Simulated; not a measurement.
# What PBEsol and r²SCAN cost for Rh2PdS4

The system is a crystal of composition Rh2PdS4. A relaxation of cell and atoms at the r²SCAN+rVV10 level (7 atoms, 8×8×8 k mesh) needed 3.3 min, on 4 threads of an Arm Neoverse V1. Every run below took under ten minutes.

Starting cell: 7 atoms, space group R-3m, edges of 12.515 Å, angles of 15.9°, 18.31 Å³ per atom. Relaxation of cell and atoms, computed with an electronic-structure code. Further output: fields on a grid. Settings: plane waves to 500 eV with PAW; an 8×8×8 k mesh; no spin polarisation. r²SCAN+rVV10 took 3.3 min on 4 threads of an Arm Neoverse V1. Result: relaxed volume 18.24 Å³/atom, no gap.

Starting cell: 7 atoms, space group P1, edges of 12.499, 12.442 and 12.525 Å, angles of 15.8°, 16° and 15.8°, 18.08 Å³ per atom. Relaxation of cell and atoms, computed with an electronic-structure code. Settings: plane waves to 420 eV with PAW; a 6×6×6 k mesh; no spin polarisation. PBEsol took 6.4 min on 4 threads of an Arm Neoverse V1. Result: relaxed volume 17.18 Å³/atom, no gap.

The r²SCAN+rVV10 run was launched with `dft run input.yaml --threads 4 --pin off --max-ram 4608MiB --backend cpu --events-out ev --progress --plain --runs-dir out`.

Times are wall-clock times, each measured once on a shared host, where other jobs can slow it. The times of the program are those of a development build of December 2026. Results belong to these settings; their convergence is not shown here.
